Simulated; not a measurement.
# How long does CCSDT(Q) take for TiHO?

TiHO has 3 atoms, and is taken here with a charge of +1 and with spin multiplicity 5, which need not be its ground state. A run at the CCSDT(Q)/def2-TZVPP level (109 basis functions) took 68 s, on one NVIDIA H100 GPU and 2 threads of an AMD EPYC 7R13 (Zen 3). Every run below took under five minutes.

Neighbour distances: Ti–O 1.70 Å, Ti–H 1.85 Å. Single points, run with an electronic-structure code. Settings: unrestricted.

| Method | Basis | Energy (hartree) | Correlation energy (hartree) | Wall time | Hardware | Notes |
| --- | --- | --- | --- | --- | --- | --- |
| PBE | def2-TZVPP (109 functions) | −924.51554 | – | 10 s | 1 × NVIDIA H100 + 2 threads, AMD EPYC 7R13 (Zen 3) |  |
| r²SCAN | def2-TZVPP (109 functions) | −924.75803 | – | 21 s | 1 × NVIDIA H100 + 2 threads, AMD EPYC 7R13 (Zen 3) |  |
| HF | def2-TZVPP (109 functions) | −923.51980 | – | 28 s | 1 thread, AMD EPYC 7R13 (Zen 3) |  |
| B3LYP | def2-TZVPP (109 functions) | −924.83679 | – | 3.8 s | 1 × NVIDIA H100 + 2 threads, AMD EPYC 7R13 (Zen 3) |  |
| PBE0 | def2-TZVPP (109 functions) | −924.54262 | – | 5.5 s | 1 × NVIDIA H100 + 2 threads, AMD EPYC 7R13 (Zen 3) |  |
| ωB97M-V | def2-TZVPP (109 functions) | −924.73367 | – | 12 s | 1 × NVIDIA H100 + 2 threads, AMD EPYC 7R13 (Zen 3) |  |
| B2PLYP | def2-TZVPP (109 functions) | −924.52132 | – | 12 s | 1 × NVIDIA H100 + 2 threads, AMD EPYC 7R13 (Zen 3) | 10 frozen orbitals |
| MP2 | 6-31G* (53 functions) | −923.75558 | −0.34180 | 36 s | 1 thread, Arm Neoverse V1 | 6 frozen orbitals |
| RPA@PBE | def2-TZVPP (109 functions) | −923.93294 | −0.48514 | 36 s | 1 × NVIDIA H100 + 2 threads, AMD EPYC 7R13 (Zen 3) | 10 frozen orbitals |
| CCSD(T) | def2-TZVPP (109 functions) | −923.77709 | −0.25728 | 64 s | 1 × NVIDIA H100 + 2 threads, AMD EPYC 7R13 (Zen 3) | 10 frozen orbitals |
| CCSD(T) | def2-QZVPP (180 functions) | −923.81524 | −0.27554 | 3.4 min | 1 × NVIDIA H100 + 2 threads, AMD EPYC 7R13 (Zen 3) | 10 frozen orbitals |
| CCSDT(Q) | def2-TZVPP (109 functions) | −923.78039 | −0.26057 | 68 s | 1 × NVIDIA H100 + 2 threads, AMD EPYC 7R13 (Zen 3) | 10 frozen orbitals |

No ratio to PBE/def2-TZVPP is drawn for the higher levels, because of different hardware or settings or searches for a lower state. CCSDT(Q)/def2-TZVPP lies 3.30 millihartree below CCSD(T)/def2-TZVPP.

The CCSDT(Q)/def2-TZVPP run was launched with `dft run in.yaml --threads 2 --pin off --events-out ev --progress --plain --max-ram 24576MiB --backend cuda --devices 0, --max-vram 18GiB`.

Each time is the wall time of a single run on a shared host, where other jobs can slow it. Other jobs may have used the GPU too. The times of the program are those of a development build of December 2026. Unless noted, its times include a search for a lower state from other starts. Results belong to these settings; their convergence is not shown here.
